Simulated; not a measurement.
# InSnSiH2F at 2 levels of theory: results, times and hardware

InSnSiH2F has 6 atoms, and is taken here as neutral and with spin multiplicity 1. A run at the r²SCAN-D4/def2-SVP level (94 basis functions) finished in 3.9 s, on 1 thread of an Intel Xeon Platinum 8259CL (Cascade Lake). Every run below took under a minute.

Neighbour distances: Sn–Si 2.81 Å, In–Si 3.02 Å, In–F 2.37 Å. No bond of normal length joins InSnSiF, H and H, which come within 2.17 Å. Single points, run with an electronic-structure code. Each run used 1 thread of an Intel Xeon Platinum 8259CL (Cascade Lake).

| Method | Basis | Energy (hartree) | HOMO–LUMO gap (eV) | Wall time | Notes |
| --- | --- | --- | --- | --- | --- |
| r²SCAN-D4 | def2-SVP (94 functions) | −794.75732 | 0.16 | 3.9 s | no search from other starts; core potential |
| HF | STO-3G (70 functions) | −12030.57266 | – | 10 s |  |

No cost ratio is given, since the runs differ in settings.

The r²SCAN-D4/def2-SVP run was launched with `dft run input.yaml --threads 1 --pin off --max-ram 2610MiB --events-out events.jsonl --progress --plain --runs-dir runs`.

Each time is the wall time of a single run on a shared host, where other jobs can slow it. The program was a development build of December 2026, and later builds may differ in speed. Unless noted, its times include a search for a lower state from other starts. Results belong to these settings; their convergence is not shown here.
